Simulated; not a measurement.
# C5H5FN2 at 3 levels of theory: results, times and hardware

C5H5FN2 (SMILES Cc1cnc(F)cn1) has 13 atoms, and is taken here as neutral and with spin multiplicity 1. A run at the CCSD(T)/def2-SVP level (137 basis functions) needed 32 s, on 2 threads of an Intel Xeon Platinum 8488C (Sapphire Rapids).

Neighbour distances: C–F 1.32 Å, C–N 1.31 to 1.34 Å, C–C 1.40 to 1.50 Å, C–H 1.10 Å. Single points, run with an electronic-structure code. Each run used 2 threads of an Intel Xeon Platinum 8488C (Sapphire Rapids).

| Method | Basis | Energy (hartree) | Correlation energy (hartree) | Wall time | Notes |
| --- | --- | --- | --- | --- | --- |
| MP2 | def2-TZVPP (318 functions) | −402.16317 | −1.43028 | 13 s | 8 frozen orbitals |
| CCSD(T) | def2-SVP (137 functions) | −401.50572 | −1.23540 | 32 s | 8 frozen orbitals |

No ratio is drawn from the two times, since the runs differ in settings.

Another geometry was used too. Neighbour distances: C–F 1.34 Å, C–N 1.32 to 1.33 Å, C–C 1.39 to 1.49 Å, C–H 1.08 to 1.09 Å. Single point, computed with an electronic-structure code. Settings: def2-SVP (137 functions); no search from other starts. r²SCAN-D4 took 1.8 s on 2 threads of an Intel Xeon Platinum 8488C (Sapphire Rapids). Result: energy −402.36703 hartree, HOMO–LUMO gap 4.00 eV.

The CCSD(T)/def2-SVP run was launched with `dft run input.yaml --threads 2 --pin off --max-ram 5220MiB --events-out events.jsonl --progress --plain --runs-dir runs`.

Each time is the wall time of a single run on a host shared with other jobs, which makes it rough. The times of the program are those of a development build of December 2026. Unless noted, its times include a search for a lower state from other starts. Results belong to these settings; their convergence is not shown here.
